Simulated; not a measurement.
# FePd3: results and run times by method

The system is a crystal of composition FePd3. A relaxation of cell and atoms at the r²SCAN level (4 atoms, 12×12×12 k mesh) finished in 6.1 min, on 1 thread of an Arm Neoverse V2. Every run below took under ten minutes.

Starting cell: 4 atoms, space group Pm-3m, edges of 3.894 Å, angles of 90°, 14.76 Å³ per atom. Relaxations of cell and atoms, computed with an electronic-structure code. Further output: populations. Settings: a 12×12×12 k mesh; spin-polarised.

| Method | Basis | Relaxed volume (Å³/atom) | Gap (eV) | Net moment (μB) | Wall time | Hardware |
| --- | --- | --- | --- | --- | --- | --- |
| PBE | PAW, 420 eV | 14.72 | none | 4.31 | 2.1 min | 1 thread, Arm Neoverse V1 |
| r²SCAN | PAW, 500 eV | 14.39 | none | 4.45 | 6.1 min | 1 thread, Arm Neoverse V2 |

No ratio is drawn from the two times, since the runs differ in hardware and settings.

The r²SCAN run was launched with `dft run input.yaml --threads 1 --pin off --max-ram 2560MiB --backend cpu --events-out ev --progress --plain --runs-dir out`.

Each time is the wall time of a single run on a host shared with other jobs, which makes it rough. The times of the program are those of a development build of December 2026. With spin, its times can include a search for a lower state. Some runs may not have reached the lowest state. The results hold for the settings shown, and need not be converged.
